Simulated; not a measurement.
# The cost of calculations on Si2H2SO

Si2H2SO (SMILES O[SiH]=[Si]=S) has 6 atoms, and is taken here as neutral and with spin multiplicity 1. A run at the r²SCAN-D4/def2-SVP level (78 basis functions) finished in 1.4 s, on 2 threads of an Intel Xeon Platinum 8488C (Sapphire Rapids). Every run below took under ten seconds.

Neighbour distances include: Si–S 2.02 Å, Si–Si 2.28 Å, Si–O 1.62 Å, Si–H 1.50 Å. Single points, run with an electronic-structure code. Each one ran with 2 threads of an Intel Xeon Platinum 8488C (Sapphire Rapids).
- r²SCAN-D4 (def2-SVP, 78 functions; no search from other starts): 1.4 s; energy −1053.09572 hartree
- HF (STO-3G, 34 functions): 0.26 s; energy −1039.25330 hartree

No cost ratio is given, since the runs differ in settings.

The r²SCAN-D4/def2-SVP run was launched with `dft run input.yaml --threads 2 --pin off --max-ram 4350MiB --events-out events.jsonl --progress --plain --runs-dir runs`.

Times are wall-clock times, each measured once on a host shared with other jobs, which makes it rough. The program was a development build of December 2026, and later builds may differ in speed. Unless noted, its times include a search for a lower state from other starts. Results belong to these settings; their convergence is not shown here.
